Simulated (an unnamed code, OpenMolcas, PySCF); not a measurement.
# C2Si: results and run times by method

C2Si has 3 atoms, and is taken here as neutral and with spin multiplicity 1. A geometry optimisation at the CCSD(T)/cc-pV(T+d)Z level (99 basis functions) took 23 s in the unnamed code, on 4 threads of an Intel Xeon Platinum 8488C (Sapphire Rapids).

Neighbour distances: Si–C 1.78 Å, C–C 1.26 Å. Single points, run with the unnamed code.

| Method | Basis | Energy (hartree) | Correlation energy (hartree) | Wall time | Hardware | Notes |
| --- | --- | --- | --- | --- | --- | --- |
| BLYP | pcseg-1 (46 functions) | −365.49016 | – | 1.8 s | 1 thread, Intel Xeon at 2.5 GHz (Skylake/Cascade Lake) |  |
| SVWN5 | pcseg-1 (46 functions) | −363.63466 | – | 2.9 s | 1 thread, Intel Xeon at 2.5 GHz (Skylake/Cascade Lake) |  |
| B97M-V | pcseg-1 (46 functions) | −365.40809 | – | 4.2 s | 1 thread, Intel Xeon at 2.5 GHz (Skylake/Cascade Lake) |  |
| r²SCAN | STO-3G (19 functions) | −361.11161 | – | 2.1 s | 1 thread, Arm Neoverse V2 |  |
| HF | pcseg-1 (46 functions) | −364.44735 | – | 1.1 s | 1 thread, Intel Xeon at 2.5 GHz (Skylake/Cascade Lake) |  |
| B3LYP-D3(BJ) | pcseg-1 (46 functions) | −365.51949 | – | 2.0 s | 1 thread, Intel Xeon at 2.5 GHz (Skylake/Cascade Lake) |  |
| HSE06-D3(BJ) | pcseg-1 (46 functions) | −365.25511 | – | 2.1 s | 1 thread, Intel Xeon at 2.5 GHz (Skylake/Cascade Lake) |  |
| ωB97X | pcseg-1 (46 functions) | −365.44603 | – | 3.9 s | 1 thread, Intel Xeon at 2.5 GHz (Skylake/Cascade Lake) |  |
| B2PLYP | pcseg-1 (46 functions) | −365.28479 | – | 3.3 s | 1 thread, Intel Xeon at 2.5 GHz (Skylake/Cascade Lake) | 7 frozen orbitals |
| MP2 | pcseg-1 (46 functions) | −364.74678 | −0.29943 | 1.4 s | 1 thread, Intel Xeon at 2.5 GHz (Skylake/Cascade Lake) | 7 frozen orbitals |
| RPA@PBE | pcseg-1 (46 functions) | −364.92540 | −0.50541 | 4.2 s | 1 thread, Intel Xeon at 2.5 GHz (Skylake/Cascade Lake) | 7 frozen orbitals |
| CCSD(T) | STO-3G (19 functions) | −360.37477 | −0.20237 | 0.20 s | 1 thread, Arm Neoverse V2 | 7 frozen orbitals |
| CCSDT | STO-3G (19 functions) | −360.37544 | −0.20303 | 0.34 s | 1 thread, Arm Neoverse V2 | 7 frozen orbitals |
| CCSDT(Q) | STO-3G (19 functions) | −360.37763 | −0.20522 | 0.48 s | 1 thread, Arm Neoverse V2 | 7 frozen orbitals |
| CCSDTQ | STO-3G (19 functions) | −360.37760 | −0.20520 | 6.6 s | 1 thread, Arm Neoverse V2 | 7 frozen orbitals |
| full CI | STO-3G (19 functions) | −360.37741 | – | 4.2 s | 1 thread, Arm Neoverse V2 | 7 frozen orbitals |

On like hardware and at like settings, ωB97X/pcseg-1 took about as long as B97M-V/pcseg-1. No ratio to B97M-V/pcseg-1 is drawn for the other higher levels, because of different hardware or settings or possibly different loads on the hosts. CCSDTQ/STO-3G lies 2.83 millihartree below CCSD(T)/STO-3G. A busy host probably lengthened several of these runs.

Neighbour distances at the start: Si–C 1.69 Å, C–C 1.28 Å. Geometry optimisations, run with the unnamed code. Settings: cc-pV(T+d)Z (99 functions).

| Method | Energy (hartree) | Correlation energy (hartree) | Dipole (D) | Wall time | Hardware | Notes |
| --- | --- | --- | --- | --- | --- | --- |
| LDA | −363.69169 | – | 4.38 | 0.79 s | 4 threads, Intel Xeon 6975P-C (Granite Rapids) |  |
| r²SCAN | −365.47805 | – | 4.26 | 12 s | 4 threads, Arm Neoverse V1 |  |
| B3LYP | −365.58045 | – | 4.46 | 1.9 s | 4 threads, Intel Xeon 6975P-C (Granite Rapids) |  |
| B2PLYP | −365.37894 | – | – | 6.7 s | 4 threads, Arm Neoverse V2 | 7 frozen orbitals |
| MP2 | −364.90014 | −0.36619 | – | 5.0 s | 4 threads, Intel Xeon Platinum 8259CL (Cascade Lake) | 7 frozen orbitals |
| CCSD(T) | −364.94358 | −0.40974 | – | 23 s | 4 threads, Intel Xeon Platinum 8488C (Sapphire Rapids) | 7 frozen orbitals |

No ratio to LDA is drawn for the higher levels, because of different hardware or settings or possibly different numbers of steps.

Neighbour distances: Si–C 1.78 Å, C–C 1.26 Å. Single points, run with PySCF 2.14.0. Settings: STO-3G (19 functions). Each run used 1 thread of an Arm Neoverse V1.

| Method | Energy (hartree) | Correlation energy (hartree) | HOMO–LUMO gap (eV) | Dipole (D) | Notes |
| --- | --- | --- | --- | --- | --- |
| PBE | −360.92164 | – | 1.28 | 4.64 |  |
| r²SCAN | −361.11161 | – | 1.80 | 4.74 |  |
| HF | −360.17240 | – | 11.06 | 5.48 |  |
| PBE0 | −360.96155 | – | 3.76 | 4.86 |  |
| B2PLYP | −360.93201 | – | – | – | 7 frozen orbitals |
| MP2 | −360.34938 | −0.17697 | – | – | 7 frozen orbitals |
| CISD | −360.34185 | −0.16944 | – | – | 7 frozen orbitals |
| CCSD(T) | −360.37477 | −0.20237 | – | – | 7 frozen orbitals |
| CCSDT(Q) | −360.37763 | −0.20522 | – | – | 7 frozen orbitals |

No ratio to PBE is drawn for the higher levels, because of a very short run. CCSDT(Q) lies 2.86 millihartree below CCSD(T).

The geometry is the same as just above. Single points, run with OpenMolcas 26.06. Settings: STO-3G (19 functions). Each run used 1 thread of an Arm Neoverse V1.

| Method | Energy (hartree) | Correlation energy (hartree) | HOMO–LUMO gap (eV) | Dipole (D) | Notes |
| --- | --- | --- | --- | --- | --- |
| PBE | −360.92164 | – | 1.28 | 4.64 |  |
| r²SCAN | −361.11164 | – | 1.80 | 4.74 |  |
| HF | −360.17240 | – | 11.06 | 5.48 |  |
| B3LYP | −361.17298 | – | 3.35 | 4.84 |  |
| B2PLYP | −360.93201 | – | – | – | 7 frozen orbitals |
| MP2 | −360.34938 | −0.17697 | – | – | 7 frozen orbitals |
| CISD | −360.34185 | −0.16944 | – | – | 7 frozen orbitals |
| CCSD(T) | −360.37477 | −0.20237 | – | – | 7 frozen orbitals |

MP2 gives 87 % of the correlation energy of CCSD(T).

The CCSD(T)/cc-pV(T+d)Z run was launched with `dft run input.yaml --threads 4 --pin off --max-ram 8192MiB --backend cpu --events-out ev --progress --plain --runs-dir out`.

Each time is the wall time of a single run on a shared host, where other jobs can slow it. The times of the unnamed code are those of a development build of December 2026. Unless noted, its times include a search for a lower state from other starts. Results belong to these settings; their convergence is not shown here.
